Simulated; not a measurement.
# C2H9NOSi: results and run times by method

C2H9NOSi (SMILES C[SiH2]C(N)O) has 14 atoms, and is taken here as neutral and with spin multiplicity 1. A run at the CCSD(T)/def2-TZVPP level (292 basis functions) finished in 4.8 min, on 4 threads of an Arm Neoverse V2.

Neighbour distances include: Si–C 1.87 to 1.90 Å, C–O 1.42 Å, C–N 1.45 Å, Si–H 1.49 Å. Single points, run with an electronic-structure code. Each one ran with 4 threads of an Arm Neoverse V2.

| Method | Basis | Energy (hartree) | Correlation energy (hartree) | HOMO–LUMO gap (eV) | Dipole (D) | Wall time | Notes |
| --- | --- | --- | --- | --- | --- | --- | --- |
| LDA | def2-TZVPP (292 functions) | −498.27058 | – | 5.26 | – | 1.4 s |  |
| revPBE-D4 | def2-TZVPP (292 functions) | −501.09490 | – | 5.38 | – | 2.1 s |  |
| B97M-V | def2-TZVPP (292 functions) | −501.08579 | – | 5.92 | – | 10 s |  |
| r²SCAN-D4 | def2-TZVPP (292 functions) | −501.04934 | – | 6.15 | 1.30 | 5.5 s | also forces |
| CAM-B3LYP-D4 | def2-TZVPP (292 functions) | −501.11309 | – | 9.77 | – | 3.8 s |  |
| HSE06-D4 | def2-TZVPP (292 functions) | −500.81692 | – | 6.75 | – | 3.7 s |  |
| PBE0-D4 | def2-TZVPP (292 functions) | −500.83560 | – | 7.53 | – | 3.3 s |  |
| B2PLYP | def2-TZVPP (292 functions) | −500.89999 | – | – | – | 6.5 s | 9 frozen orbitals |
| MP2 | def2-QZVPP (568 functions) | −500.33570 | −1.00262 | – | – | 29 s | 9 frozen orbitals |
| RPA@PBE | def2-TZVPP (292 functions) | −500.80632 | −1.55136 | – | – | 7.0 s | 9 frozen orbitals |
| CCSD(T) | def2-TZVPP (292 functions) | −500.33599 | −1.02212 | – | – | 4.8 min | 9 frozen orbitals |

On like hardware and at like settings, B2PLYP/def2-TZVPP took about 4.8 times as long as LDA/def2-TZVPP, RPA@PBE/def2-TZVPP about 5.2 times and CCSD(T)/def2-TZVPP about 210 times. No ratio to LDA/def2-TZVPP is drawn for r²SCAN-D4/def2-TZVPP or MP2/def2-QZVPP, since the runs differ in settings.

The CCSD(T)/def2-TZVPP run was launched with `dft run in.yaml --threads 4 --pin off --events-out ev --progress --plain --max-ram 10444MiB`.

Each time is the wall time of a single run on a shared host, where other jobs can slow it. The program was a development build of December 2026, and later builds may differ in speed. Unless noted, its times include a search for a lower state from other starts. Results belong to these settings; their convergence is not shown here.
